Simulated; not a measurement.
# The cost of calculations on GeCl2

The system is a crystal of composition GeCl2. A run at the r²SCAN level (6 atoms, 4×6×4 k mesh) finished in 66 s, on 1 thread of an Arm Neoverse N1. Every run below took under five minutes.

Cell: 6 atoms, space group P2_1/m, edges of 5.884, 3.872 and 8.867 Å, angles of 90°, 104.5° and 90°, 32.60 Å³ per atom. Single points with forces and stress, computed with an electronic-structure code. Settings: a 4×6×4 k mesh; no spin polarisation. Each run used 1 thread of an Arm Neoverse N1.
- PBE (plane waves to 420 eV with PAW; also bands on a path, DOS, Bader charges, populations and fields on a grid): 3.5 min; gap 3.00 eV, pressure 0.0 GPa, largest force 0.005 eV/Å
- r²SCAN (plane waves to 500 eV with PAW): 66 s; gap 3.36 eV, pressure −1.0 GPa, largest force 0.275 eV/Å

No ratio is drawn from the two times, since the runs differ in settings.

The r²SCAN run was launched with `dft run input.yaml --threads 1 --pin off --max-ram 2560MiB --backend cpu --events-out ev --progress --plain --runs-dir out`.

Each time is the wall time of a single run on a host shared with other jobs, which makes it rough. The program was a development build of December 2026, and later builds may differ in speed. Gaps are read on the k mesh, which can miss the band edges. Results belong to these settings; their convergence is not shown here.
